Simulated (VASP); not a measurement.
# Lu2Ag2I: results and run times by method

The system is a crystal of composition Lu2Ag2I. A run at the PBE0 level (10 atoms, 1×1×3 k mesh) finished in 15 min in VASP, with 1 MPI rank on an Intel Xeon.

Cell: 10 atoms, space group P4/mbm, edges of 8.224, 8.224 and 3.806 Å, angles of 90°, 25.74 Å³ per atom. Single points with forces, stress and fields on a grid, computed with VASP 6.6.1. Settings: plane waves to 520 eV with PAW (Ag, I, Lu); no spin polarisation. Each one ran with 1 MPI rank on an Intel Xeon.

| Method | k mesh | Gap (eV) | Pressure (GPa) | Largest force (eV/Å) | Wall time | Notes |
| --- | --- | --- | --- | --- | --- | --- |
| PBE | 4×4×9 | none | −1.0 | 0.428 | 13 min |  |
| PBE0 | 1×1×3 | none | −1.3 | 0.285 | 15 min | PRECFOCK = Fast |

No cost ratio is given, since the runs differ in settings. The time of PBE0 includes a first step with PBE, which took 72 s.

Each step of the PBE0 run was launched with `mpirun -np 1 vasp_std > vasp.out`.

Each time is the wall time of a single run on a shared host, where other jobs can slow it. The 1×1×3 mesh is coarse, and a denser one would cost more. The results hold for the settings shown, and need not be converged.
